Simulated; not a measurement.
C2H5AlSn: results and run times by method

C2H5AlSn has 9 atoms, and is taken here as neutral and with spin multiplicity 1. A run at the r²SCAN-D4/def2-SVP level (97 basis functions) needed 5.1 s, on 2 threads of an Intel Xeon at 2.5 GHz (Skylake/Cascade Lake). Every run below took under ten seconds.

Neighbour distances include: Al–Sn 2.52 Å, Sn–C 2.31 Å, C–C 1.32 Å, Sn–H 1.82 Å. Single points, run with an electronic-structure code. Each one ran with 2 threads of an Intel Xeon at 2.5 GHz (Skylake/Cascade Lake).

Method     Basis                    Energy (hartree)  HOMO–LUMO gap (eV)  Wall time  Notes
r²SCAN-D4  def2-SVP (97 functions)  −535.71705        3.15                5.1 s      no search from other starts; core potential
HF         STO-3G (51 functions)    −6279.88537       –                   2.0 s

No cost ratio is given, since the runs differ in settings.

The r²SCAN-D4/def2-SVP run was launched with:
    dft run input.yaml --threads 2 --pin off --max-ram 4350MiB --events-out events.jsonl --progress --plain --runs-dir runs

Each time is the wall time of a single run on a shared host, where other jobs can slow it. The times of the program are those of a development build of December 2026. Unless noted, its times include a search for a lower state from other starts. The results hold for the settings shown, and need not be converged.
